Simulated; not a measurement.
# C2H4Si2: results and run times by method

C2H4Si2 has 8 atoms, and is taken here as neutral and with spin multiplicity 1. A run at the CCSD(T)/def2-TZVPP level (202 basis functions) finished in 84 s, on 2 threads of an Arm Neoverse N1. Every run below took under five minutes.

Neighbour distances include: Si–Si 2.58 Å, Si–C 1.81 to 1.94 Å, C–C 1.30 Å, Si–H 1.48 to 1.52 Å. Single points, run with an electronic-structure code. Settings: def2-TZVPP (202 functions). Each one ran with 2 threads of an Arm Neoverse N1.

| Method | Energy (hartree) | Correlation energy (hartree) | HOMO–LUMO gap (eV) | Wall time | Notes |
| --- | --- | --- | --- | --- | --- |
| PBE-D4 | −657.14619 | – | – | 4.0 s |  |
| r²SCAN-D4 | −657.43951 | – | – | 9.0 s |  |
| B3LYP-D4 | −657.59104 | – | – | 4.9 s |  |
| PBE0-D4 | −657.20233 | – | 4.98 | 6.0 s |  |
| ωB97M-V | −657.46067 | – | – | 18 s |  |
| CCSD(T) | −656.46494 | −0.61398 | – | 84 s | 12 frozen orbitals |

With matching settings and hardware, r²SCAN-D4 took about 2.2 times as long as PBE-D4, ωB97M-V about 4.4 times and CCSD(T) about 21 times.

The CCSD(T) run was launched with `dft run in.yaml --threads 2 --pin off --events-out ev --progress --plain --max-ram 4352MiB`.

Times are wall-clock times, each measured once on a host shared with other jobs, which makes it rough. The program was a development build of December 2026, and later builds may differ in speed. Unless noted, its times include a search for a lower state from other starts. Results belong to these settings; their convergence is not shown here.
